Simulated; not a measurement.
# The cost of calculations on C3H5FSe

C3H5FSe (SMILES CC=C(F)[SeH]) has 10 atoms, and is taken here as neutral and with spin multiplicity 1. A run at the CCSD(T)/def2-TZVPP level (242 basis functions) took 3.8 min, on 4 threads of an Arm Neoverse V2.

Neighbour distances include: C–Se 1.90 Å, C–F 1.34 Å, C–C 1.33 to 1.49 Å, Se–H 1.47 Å. Single points, run with an electronic-structure code. Each one ran with 4 threads of an Arm Neoverse V2.

| Method | Basis | Energy (hartree) | Correlation energy (hartree) | HOMO–LUMO gap (eV) | Dipole (D) | Wall time | Notes |
| --- | --- | --- | --- | --- | --- | --- | --- |
| PBE-D4 | def2-TZVPP (242 functions) | −2618.17852 | – | 4.47 | 1.23 | 2.4 s | also forces |
| r²SCAN-D4 | def2-TZVPP (242 functions) | −2618.66038 | – | 4.90 | 1.30 | 5.0 s | also forces |
| B3LYP-D4 | def2-TZVPP (242 functions) | −2618.83545 | – | 6.07 | 1.31 | 4.6 s | also forces |
| PBE0-D4 | def2-TZVPP (242 functions) | −2618.26578 | – | 6.54 | – | 2.9 s |  |
| ωB97X-V | def2-TZVPP (242 functions) | −2618.49285 | – | 10.97 | – | 7.5 s |  |
| B2PLYP | def2-TZVPP (242 functions) | −2618.24122 | – | – | – | 6.0 s | 13 frozen orbitals |
| MP2 | def2-QZVPP (467 functions) | −2617.28257 | −1.37520 | – | – | 25 s | 13 frozen orbitals |
| CCSD(T) | def2-TZVPP (242 functions) | −2616.93885 | −1.08850 | – | – | 3.8 min | 13 frozen orbitals |

With matching settings and hardware, r²SCAN-D4/def2-TZVPP took about 2.1 times as long as PBE-D4/def2-TZVPP, and B3LYP-D4/def2-TZVPP about 1.9 times. No ratio to PBE-D4/def2-TZVPP is drawn for the other higher levels, since the runs differ in settings.

The CCSD(T)/def2-TZVPP run was launched with `dft run in.yaml --threads 4 --pin off --events-out ev --progress --plain --max-ram 10444MiB`.

Times are wall-clock times, each measured once on a host shared with other jobs, which makes it rough. The times of the program are those of a development build of December 2026. Unless noted, its times include a search for a lower state from other starts. Results belong to these settings; their convergence is not shown here.
